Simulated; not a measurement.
The cost of calculations on VGa15N16

The system is a supercell of composition VGa15N16 with a charge of +1 per cell. A run at the r²SCAN level (32 atoms, 4×4×2 k mesh) needed 14 min, on 4 threads of an Arm Neoverse V2.

Starting cell: 32 atoms, edges of 7.878 Å, angles of 109.5°, 11.76 Å³ per atom. Relaxation of the atoms, run with an electronic-structure code. Further output: populations. Settings: plane waves to 420 eV with PAW; a 2×2×2 shifted k mesh; spin-polarised. PBE took 67 s on 4 threads of an Arm Neoverse V2. Result: no gap, net moment 1.00 μB.

Another structure of this composition: 32 atoms, edges of 6.360, 6.360 and 10.332 Å, angles of 90°, 90° and 120°, 11.31 Å³ per atom. Single point with forces, stress, populations, fields on a grid and field gradients, computed with an electronic-structure code. Settings: plane waves to 500 eV with PAW; a 4×4×2 k mesh; spin-polarised. r²SCAN took 14 min on 4 threads of an Arm Neoverse V2. Result: gap 0.23 eV, largest force 0.348 eV/Å, net moment 1.00 μB.

The r²SCAN run was launched with:
    dft run input.yaml --threads 4 --pin off --max-ram 8192MiB --backend cpu --events-out ev --progress --plain --runs-dir out

Each time is the wall time of a single run on a host shared with other jobs, which makes it rough. The program was a development build of December 2026, and later builds may differ in speed. With spin, its times can include a search for a lower state. Gaps lie between the cell's highest filled and lowest empty level on the k mesh. The 2×2×2 mesh is coarse, and a denser one would cost more. Results belong to these settings; their convergence is not shown here.
